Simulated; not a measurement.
# The cost of calculations on CHAlBF

CHAlBF has 5 atoms, and is taken here as neutral and with spin multiplicity 1. A run at the CCSD(T)/def2-TZVPP level (149 basis functions) finished in 57 s, on 1 thread of an AMD EPYC (Zen 3). Every run below took under a minute.

Neighbour distances: Al–C 1.97 Å, B–F 1.29 Å, B–C 1.38 Å, C–H 1.09 Å. Single points, computed with an electronic-structure code. Each one ran with 1 thread of an AMD EPYC (Zen 3).

| Method | Basis | Energy (hartree) | Correlation energy (hartree) | HOMO–LUMO gap (eV) | Dipole (D) | Wall time | Notes |
| --- | --- | --- | --- | --- | --- | --- | --- |
| PBE0 | def2-TZVPD (166 functions) | −405.59583 | – | 4.35 | 0.75 | 13 s | also forces |
| CCSD(T) | def2-TZVPP (149 functions) | −405.14836 | −0.59310 | – | – | 57 s | 8 frozen orbitals |

No cost ratio is given, since the runs differ in settings.

Another geometry was used too. Neighbour distances: Al–C 1.98 Å, B–F 1.30 Å, B–C 1.39 Å, C–H 1.09 Å. Single point, computed with an electronic-structure code. Settings: def2-SVP (65 functions); no search from other starts. r²SCAN-D4 took 4.8 s on 1 thread of an AMD EPYC (Zen 3). Result: energy −405.49752 hartree.

A busy host probably lengthened the run of r²SCAN-D4.

The CCSD(T)/def2-TZVPP run was launched with `dft run input.yaml --threads 1 --pin off --max-ram 2610MiB --events-out events.jsonl --progress --plain --runs-dir runs`.

Each time is the wall time of a single run on a shared host, where other jobs can slow it. The program was a development build of December 2026, and later builds may differ in speed. Unless noted, its times include a search for a lower state from other starts. The results hold for the settings shown, and need not be converged.
